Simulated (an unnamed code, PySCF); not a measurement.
What r²SCAN and CCSD(T) cost for C4H4B2F2S

C4H4B2F2S (SMILES Bc1cscc1B(F)F) has 13 atoms, and is taken here as neutral and with spin multiplicity 1. A run at the CCSD(T)/def2-SVP level (150 basis functions) needed 47 s in the unnamed code, on 4 threads of an Arm Neoverse V1.

Neighbour distances include: C–S 1.72 to 1.73 Å, B–F 1.32 to 1.33 Å, C–C 1.38 to 1.46 Å, B–C 1.54 to 1.55 Å. Single points, computed with the unnamed code. Hardware for each run: 4 threads of an Arm Neoverse V1.

Method   Basis                       Energy (hartree)  Correlation energy (hartree)  Wall time  Notes
MP2      def2-TZVPP (346 functions)  −801.35120        −1.48073                      13 s       13 frozen orbitals
CCSD(T)  def2-SVP (150 functions)    −800.51652        −1.26053                      47 s       13 frozen orbitals

No ratio is drawn from the two times, since the runs differ in settings.

Another geometry was used too. Neighbour distances include: C–S 1.71 Å, B–F 1.32 to 1.33 Å, C–C 1.37 to 1.45 Å, B–C 1.54 to 1.55 Å. NMR calculation with field gradients, run with PySCF 2.14.0 (with in-house routines). Settings: pcSseg-1 (180 functions); density fitting; PBE0. Result: mean C shielding 33.5 ppm, mean H shielding 23.88 ppm, HOMO–LUMO gap 5.65 eV.

Neighbour distances include: C–S 1.71 Å, B–F 1.32 to 1.33 Å, C–C 1.37 to 1.45 Å, B–C 1.54 to 1.55 Å. Single point, run with the unnamed code. Settings: def2-SVP (150 functions); no search from other starts. r²SCAN-D4 took 2.3 s on 4 threads of an Arm Neoverse V1. Result: energy −801.86027 hartree.

The CCSD(T)/def2-SVP run was launched with:
    dft run input.yaml --threads 4 --pin off --max-ram 7830MiB --events-out events.jsonl --progress --plain --runs-dir runs

Times are wall-clock times, each measured once on a host shared with other jobs, which makes it rough. The times of the unnamed code are those of a development build of December 2026. Unless noted, its times include a search for a lower state from other starts. The results hold for the settings shown, and need not be converged.
